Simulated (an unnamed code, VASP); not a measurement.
# What r²SCAN cost for Au6In3P3

The system is an interface cell of composition Au6In3P3. A relaxation of the atoms and part of the cell at the r²SCAN level (12 atoms, 8×8×2 k mesh) finished in 10 min in the unnamed code, on 8 threads of an Intel Xeon at 2.7 GHz.

Cell: 12 atoms, edges of 4.121, 4.121 and 14.970 Å, angles of 90°. Single point with forces and stress, run with VASP 6.6.1. Settings: plane waves to 400 eV with PAW (Au, In_d, P); a 9×9×2 k mesh; no spin polarisation; LDA, with 1 MPI rank on an AMD EPYC (Zen 5). Result: no gap, largest force 0.052 eV/Å.

Another structure of this composition, at the start: 12 atoms, edges of 4.177, 4.177 and 15.680 Å, angles of 90°. Relaxation of the atoms and part of the cell, computed with the unnamed code. Further output: populations and fields on a grid. Settings: plane waves to 500 eV with PAW; an 8×8×2 k mesh; no spin polarisation. r²SCAN took 10 min on 8 threads of an Intel Xeon at 2.7 GHz. Result: no gap.

The r²SCAN run was launched with `dft run input.yaml --threads 8 --pin off --max-ram 20480MiB --backend cpu --events-out ev --progress --plain --runs-dir out`.

Times are wall-clock times, each measured once on a shared host, where other jobs can slow it. The times of the unnamed code are those of a development build of December 2026. Results belong to these settings; their convergence is not shown here.
